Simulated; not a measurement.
# Si3H3OCl at 2 levels of theory: results, times and hardware

Si3H3OCl has 8 atoms, and is taken here as neutral and with spin multiplicity 1. A run at the r²SCAN-D4/def2-SVP level (101 basis functions) finished in 1.3 s, on 2 threads of an Intel Xeon 6975P-C (Granite Rapids). Every run below took under ten seconds.

Neighbour distances: Si–Cl 2.10 Å, Si–Si 2.31 to 2.33 Å, Si–O 1.52 Å, Si–H 1.47 Å. Single points, computed with an electronic-structure code. Each one ran with 2 threads of an Intel Xeon 6975P-C (Granite Rapids).

| Method | Basis | Energy (hartree) | HOMO–LUMO gap (eV) | Wall time | Notes |
| --- | --- | --- | --- | --- | --- |
| r²SCAN-D4 | def2-SVP (101 functions) | −1405.06351 | 1.26 | 1.3 s | no search from other starts |
| HF | STO-3G (44 functions) | −1386.93250 | – | 0.20 s |  |

No cost ratio is given, since the runs differ in settings.

The r²SCAN-D4/def2-SVP run was launched with `dft run input.yaml --threads 2 --pin off --max-ram 4350MiB --events-out events.jsonl --progress --plain --runs-dir runs`.

Each time is the wall time of a single run on a shared host, where other jobs can slow it. The program was a development build of December 2026, and later builds may differ in speed. Unless noted, its times include a search for a lower state from other starts. Results belong to these settings; their convergence is not shown here.
